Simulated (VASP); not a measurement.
# How long does r²SCAN take for Hf?

The system is a crystal of composition Hf. A relaxation of cell and atoms at the r²SCAN level (4 atoms, 4×4×4 k mesh) finished in 29 min in VASP, with 1 MPI rank on an Intel Xeon 6975P-C (Granite Rapids).

Starting cell: 4 atoms, space group Cmce, edges of 4.723, 4.723 and 4.806 Å, angles of 90°, 90° and 118.9°, 23.46 Å³ per atom. Relaxations of cell and atoms, computed with VASP 6.6.1. Settings: plane waves to 600 eV with PAW (Hf_pv); a 4×4×4 k mesh; no spin polarisation.
- PBEsol: 17 min with 1 MPI rank on an Intel Xeon Platinum 8488C (Sapphire Rapids); relaxed volume 23.38 Å³/atom, no gap
- r²SCAN: 29 min with 1 MPI rank on an Intel Xeon 6975P-C (Granite Rapids); relaxed volume 24.20 Å³/atom, no gap

No cost ratio is given, since the runs differ in hardware. The cell relaxes to 24.20 Å³ per atom with r²SCAN, against 23.38 with PBEsol. The time of r²SCAN includes a first step with PBE, which took 20 s.

Each step of the r²SCAN run was launched with `mpirun -np 1 vasp_std > vasp.out`.

Times are wall-clock times, each measured once on a shared host, where other jobs can slow it. The results hold for the settings shown, and need not be converged.
